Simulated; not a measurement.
# The cost of calculations on C4H5

C4H5 has 9 atoms, and is taken here with a charge of −1 and with spin multiplicity 1. A run at the CCSD(T)/def2-TZVPPD level (233 basis functions) took 7.6 min, on 2 threads of an Arm Neoverse V2. Every run below took under ten minutes.

Neighbour distances: C–C 1.31 to 1.61 Å, C–H 1.10 Å. Single points, computed with an electronic-structure code. Settings: def2-TZVPPD (233 functions). Each one ran with 2 threads of an Arm Neoverse V2.
- PBE-D4: 2.4 s; energy −155.16699 hartree
- r²SCAN-D4: 4.6 s; energy −155.27255 hartree
- B3LYP-D4: 3.3 s; energy −155.38821 hartree
- PBE0-D4: 2.9 s; energy −155.18067 hartree, HOMO–LUMO gap 3.83 eV
- ωB97M-V: 10 s; energy −155.29514 hartree
- CCSD(T) (4 frozen orbitals): 7.6 min; energy −155.02126 hartree, correlation energy −0.73356 hartree

With matching settings and hardware, r²SCAN-D4 took about 1.9 times as long as PBE-D4, ωB97M-V about 4.2 times and CCSD(T) about 190 times. The highest filled level lies above zero in at least one run, where the extra charge is then held only by the finite basis.

The CCSD(T) run was launched with `dft run in.yaml --threads 2 --pin off --events-out ev --progress --plain --max-ram 4352MiB`.

Times are wall-clock times, each measured once on a host shared with other jobs, which makes it rough. The program was a development build of December 2026, and later builds may differ in speed. Unless noted, its times include a search for a lower state from other starts. The results hold for the settings shown, and need not be converged.
